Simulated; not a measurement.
# What PBE and r²SCAN cost for Ga63O95Cl

The system is a supercell of composition Ga63O95Cl. A run at the r²SCAN level (159 atoms, 1×1×1 k mesh) needed 4.6 s, on one NVIDIA H100 GPU and 4 threads of an AMD EPYC 7R13 (Zen 3).

Cell: 159 atoms, edges of 12.456, 12.333 and 11.754 Å, angles of 90°, 103.7° and 90°, 11.03 Å³ per atom. Single points with forces, run with an electronic-structure code. Settings: a 1×1×1 k mesh; no spin polarisation. Each one ran with one NVIDIA H100 GPU and 4 threads of an AMD EPYC 7R13 (Zen 3).

| Method | Basis | Gap (eV) | Largest force (eV/Å) | Wall time | Notes |
| --- | --- | --- | --- | --- | --- |
| PBE | PAW (an earlier set), 420 eV | 0.03 | 0.015 | 2.5 s | started from an earlier run |
| r²SCAN | PAW (an earlier set), 500 eV | 0.03 | 0.323 | 4.6 s |  |

No cost ratio is given, since the runs differ in settings.

Each time is the wall time of a single run on a host shared with other jobs, which makes it rough. Other jobs may have used the GPU too. The times of the program are those of a development build of December 2026. Gaps lie between the cell's highest filled and lowest empty level on the k mesh. The results hold for the settings shown, and need not be converged.
